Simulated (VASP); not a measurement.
# What PBE and PBE0 cost for LaPb2Ge2

The system is a crystal of composition LaPb2Ge2. A run at the PBE0 level (10 atoms, 2×2×2 k mesh) finished in 15 min in VASP, with 4 MPI ranks on an Intel Xeon Platinum 8488C (Sapphire Rapids).

Cell: 10 atoms, space group P4/mbm, edges of 7.071, 7.071 and 5.182 Å, angles of 90°, 25.91 Å³ per atom. Single points with forces, stress and fields on a grid, computed with VASP 6.6.1. Settings: no spin polarisation.

| Method | Basis | k mesh | Gap (eV) | Pressure (GPa) | Largest force (eV/Å) | Wall time | Hardware | Notes |
| --- | --- | --- | --- | --- | --- | --- | --- | --- |
| PBE | PAW (Ge_d, La, Pb_d), 500 eV | 4×4×5 | none | 67.2 | 0.977 | 6.3 min | 1 MPI rank, AMD EPYC (Zen 5) |  |
| PBEsol | PAW (Ge_d, La, Pb_d), 520 eV | 3×3×4 | none | 63.0 | 0.863 | 11 min | 1 MPI rank, Intel Xeon Platinum 8259CL (Cascade Lake) |  |
| PBE0 | PAW (Ge_d, La, Pb_d), 410 eV | 2×2×2 | none | 65.6 | 0.685 | 15 min | 4 MPI ranks, Intel Xeon Platinum 8488C (Sapphire Rapids) | PRECFOCK = Fast |

No ratio to PBE is drawn for PBE0, since the runs differ in hardware and settings. The forces show that the atoms are well away from equilibrium. The time of PBE0 includes a first step with PBE, which took 37 s. A busy host probably lengthened the run of PBE0.

Each step of the PBE0 run was launched with `mpirun -np 4 vasp_std > vasp.out`.

Times are wall-clock times, each measured once on a shared host, where other jobs can slow it. The 2×2×2 mesh is coarse, and a denser one would cost more. Results belong to these settings; their convergence is not shown here.
